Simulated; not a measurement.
# C2H3AlFN: results and run times by method

C2H3AlFN (SMILES C#[C][Al]([NH2])[F]) has 8 atoms, and is taken here as neutral and with spin multiplicity 1. A run at the CCSD(T)/def2-TZVPP level (208 basis functions) needed 95 s, on 2 threads of an Arm Neoverse V2. Every run below took under five minutes.

Neighbour distances include: Al–F 1.65 Å, Al–N 1.75 Å, Al–C 1.89 Å, C–C 1.21 Å. Single points, computed with an electronic-structure code. Hardware for each run: 2 threads of an Arm Neoverse V2.

| Method | Basis | Energy (hartree) | Correlation energy (hartree) | HOMO–LUMO gap (eV) | Dipole (D) | Wall time | Notes |
| --- | --- | --- | --- | --- | --- | --- | --- |
| BLYP-D4 | def2-TZVPP (208 functions) | −475.18899 | – | 4.80 | – | 2.4 s |  |
| revPBE-D4 | def2-TZVPP (208 functions) | −475.10334 | – | 4.85 | – | 2.0 s |  |
| B97M-V | def2-TZVPP (208 functions) | −475.11908 | – | 5.34 | – | 11 s |  |
| r²SCAN-D4 | def2-TZVPP (208 functions) | −475.07640 | – | 5.35 | 2.21 | 5.5 s | also forces |
| HSE06-D4 | def2-TZVPP (208 functions) | −474.83168 | – | 6.28 | – | 3.4 s |  |
| PBE0-D4 | def2-TZVPP (208 functions) | −474.84918 | – | 7.06 | – | 3.1 s |  |
| r²SCANh-D4 | def2-TZVPP (208 functions) | −475.06126 | – | 6.18 | – | 6.0 s |  |
| PBE-QIDH | def2-TZVPP (208 functions) | −474.72914 | – | – | – | 6.5 s | 9 frozen orbitals |
| MP2 | def2-QZVPP (388 functions) | −474.39619 | −0.89806 | – | – | 20 s | 9 frozen orbitals |
| RPA@PBE | def2-TZVPP (208 functions) | −474.72829 | −1.29894 | – | – | 7.0 s | 9 frozen orbitals |
| CCSD(T) | def2-TZVPP (208 functions) | −474.36451 | −0.88456 | – | – | 95 s | 9 frozen orbitals |

At the same numerical settings on the same kind of machine, PBE-QIDH/def2-TZVPP took about 2.7 times as long as BLYP-D4/def2-TZVPP, RPA@PBE/def2-TZVPP about 2.9 times and CCSD(T)/def2-TZVPP about 40 times. No ratio to BLYP-D4/def2-TZVPP is drawn for r²SCAN-D4/def2-TZVPP or MP2/def2-QZVPP, since the runs differ in settings.

The CCSD(T)/def2-TZVPP run was launched with `dft run in.yaml --threads 2 --pin off --events-out ev --progress --plain --max-ram 4352MiB`.

Each time is the wall time of a single run on a shared host, where other jobs can slow it. The program was a development build of December 2026, and later builds may differ in speed. Unless noted, its times include a search for a lower state from other starts. The results hold for the settings shown, and need not be converged.
